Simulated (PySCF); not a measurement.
# HgHO2: results and run times by method

HgHO2 has 4 atoms, and is taken here with a charge of −1 and with spin multiplicity 1. A run at the r²SCAN level (65 basis functions) needed 2.2 s in PySCF, on 2 threads of an Arm Neoverse V1, building on an earlier run. Every run below took under ten seconds.

Neighbour distances: Hg–O 1.88 to 2.06 Å, O–H 0.96 Å. Single points with forces, run with PySCF 2.14.0. Settings: Hg def2-SVP with ECP60, O def2-SVP, H def2-SVP (65 functions); density fitting; started from an earlier run. Each one ran with 2 threads of an Arm Neoverse V1.

| Method | Energy (hartree) | HOMO–LUMO gap (eV) | Wall time |
| --- | --- | --- | --- |
| TPSS | −304.35165 | 3.10 | 2.4 s |
| r²SCAN | −304.36793 | 3.39 | 2.2 s |

No cost ratio is given, because of a start from an earlier run. The highest filled level lies above zero in at least one run, where the extra charge is then held only by the finite basis.

The r²SCAN run was launched with `OMP_NUM_THREADS=2 python run.py`.

Each time is the wall time of a single run on a host shared with other jobs, which makes it rough. The results hold for the settings shown, and need not be converged.
